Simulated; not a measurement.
# How long does CCSD take for BSiH5Se?

BSiH5Se has 8 atoms, and is taken here with a charge of +1 and with spin multiplicity 2. A run at the CCSD/aug-cc-pVDZ level (131 basis functions) took 58 s, on 2 threads of an Intel Xeon Platinum 8259CL (Cascade Lake). Every run below took under a minute.

Neighbour distances include: Si–Se 2.39 Å, B–Se 2.22 Å, B–Si 1.95 Å, Se–H 1.47 Å. Single points, run with an electronic-structure code. Settings: unrestricted. Hardware for each run: 2 threads of an Intel Xeon Platinum 8259CL (Cascade Lake).

| Method | Basis | Energy (hartree) | Correlation energy (hartree) | Wall time | Notes |
| --- | --- | --- | --- | --- | --- |
| PBE0-D4 | aug-pcseg-2 (270 functions) | −2718.17246 | – | 20 s | density fitting |
| CCSD | aug-cc-pVDZ (131 functions) | −2716.38360 | −0.37597 | 58 s | 15 frozen orbitals |

No ratio is drawn from the two times, since the runs differ in settings.

The CCSD/aug-cc-pVDZ run was launched with `dft run in.yaml --threads 2 --pin off --events-out ev --progress --plain --max-ram 4352MiB`.

Each time is the wall time of a single run on a host shared with other jobs, which makes it rough. The program was a development build of December 2026, and later builds may differ in speed. Unless noted, its times include a search for a lower state from other starts. The results hold for the settings shown, and need not be converged.
